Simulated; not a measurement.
# Hf2Te3 at 8 levels of theory: results, times and hardware

Hf2Te3 has 5 atoms, and is taken here as neutral and with spin multiplicity 1. A run at the CCSD(T)/def2-SVP level (142 basis functions) needed 89 s, on 4 threads of an Arm Neoverse V1, building on an earlier run. Every run below took under five minutes.

Neighbour distances: Hf–Hf 2.64 Å, Hf–Te 2.77 Å. Single points, run with an electronic-structure code. Settings: no search from other starts; core potential; started from an earlier run. Hardware for each run: 4 threads of an Arm Neoverse V1.

| Method | Basis | Energy (hartree) | Correlation energy (hartree) | HOMO–LUMO gap (eV) | Wall time | Notes |
| --- | --- | --- | --- | --- | --- | --- |
| PBE-D4 | def2-TZVP (230 functions) | −900.35455 | – | 1.27 | 4.1 s |  |
| r²SCAN-D4 | def2-TZVP (230 functions) | −900.67520 | – | 1.67 | 11 s | also forces |
| B3LYP-D4 | def2-TZVP (230 functions) | −900.60467 | – | 2.57 | 7.5 s |  |
| PBE0-D4 | def2-TZVP (230 functions) | −900.32908 | – | 2.88 | 7.5 s |  |
| PBE-QIDH | def2-TZVP (230 functions) | −899.65503 | – | – | 13 s | 12 frozen orbitals |
| MP2 | def2-TZVP (230 functions) | −898.12118 | −2.00028 | – | 9.0 s | 12 frozen orbitals |
| RPA@PBE | def2-TZVP (230 functions) | −898.57318 | −2.54530 | – | 15 s | 12 frozen orbitals |
| CCSD(T) | def2-SVP (142 functions) | −896.91986 | −0.85891 | – | 89 s | 12 frozen orbitals |

No ratio to PBE-D4/def2-TZVP is drawn for the higher levels, because of different settings or a start from an earlier run.

The CCSD(T)/def2-SVP run was launched with `dft run in.yaml --threads 4 --pin off --events-out ev --progress --plain --max-ram 4787MiB`.

Each time is the wall time of a single run on a shared host, where other jobs can slow it. The program was a development build of December 2026, and later builds may differ in speed. The results hold for the settings shown, and need not be converged.
